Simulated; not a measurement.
Timings for Si28H34: PBE, B3LYP and more

Si28H34 has 62 atoms, and is taken here with a charge of −1 and with spin multiplicity 2. A run at the B3LYP-D4/def2-SVP level (674 basis functions) needed 19 s, on one NVIDIA H100 GPU and 4 threads of an AMD EPYC 7R13 (Zen 3), building on an earlier run. Every run below took under a minute.

Neighbour distances: Si–Si 2.35 to 2.37 Å, Si–H 1.50 Å. Single points, computed with an electronic-structure code. Settings: def2-SVP (674 functions); unrestricted; no search from other starts; density fitting. Each one ran with one NVIDIA H100 GPU and 4 threads of an AMD EPYC 7R13 (Zen 3).

Method    Energy (hartree)  Wall time  Notes
PBE-D4    −8120.13089       9.0 s      started from an earlier run
B3LYP-D4  −8124.85819       19 s       started from an earlier run
PBE0-D4   −8120.95194       18 s

No ratio to PBE-D4 is drawn for B3LYP-D4 or PBE0-D4, because of different settings or a start from an earlier run. The highest filled level lies above zero in at least one run, where the extra charge is then held only by the finite basis.

The B3LYP-D4 run was launched with:
    dft run in.yaml --threads 4 --pin off --events-out ev --progress --plain --max-ram 46080MiB --backend cuda --devices 0, --max-vram 37GiB

Each time is the wall time of a single run on a host shared with other jobs, which makes it rough. Other jobs may have used the GPU too. The times of the program are those of a development build of December 2026. The results hold for the settings shown, and need not be converged.
